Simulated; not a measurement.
Timings for CH3IMg: PBE, PBE0 and more

CH3IMg has 6 atoms, and is taken here as neutral and with spin multiplicity 3, which need not be its ground state. A run at the PBE0-D4/def2-TZVP level (131 basis functions) needed 6.0 s, on 4 threads of an AMD EPYC 7B13 (Zen 3).

Neighbour distances: Mg–I 2.57 Å, Mg–C 2.08 Å, C–H 1.10 Å. Single points, computed with an electronic-structure code. Settings: def2-TZVP (131 functions); unrestricted; no search from other starts; core potential. Each run used 4 threads of an AMD EPYC 7B13 (Zen 3).

Method     Energy (hartree)  Wall time  Notes
PBE-D4     −537.43253        11 s       started from an earlier run
r²SCAN-D4  −537.68654        9.5 s      started from an earlier run
PBE0-D4    −537.47617        6.0 s

No ratio to PBE-D4 is drawn for r²SCAN-D4 or PBE0-D4, because of different settings or a start from an earlier run.

The PBE0-D4 run was launched with:
    dft run in.yaml --threads 4 --pin off --events-out ev --progress --plain --max-ram 3916MiB

Times are wall-clock times, each measured once on a shared host, where other jobs can slow it. The program was a development build of December 2026, and later builds may differ in speed. The results hold for the settings shown, and need not be converged.
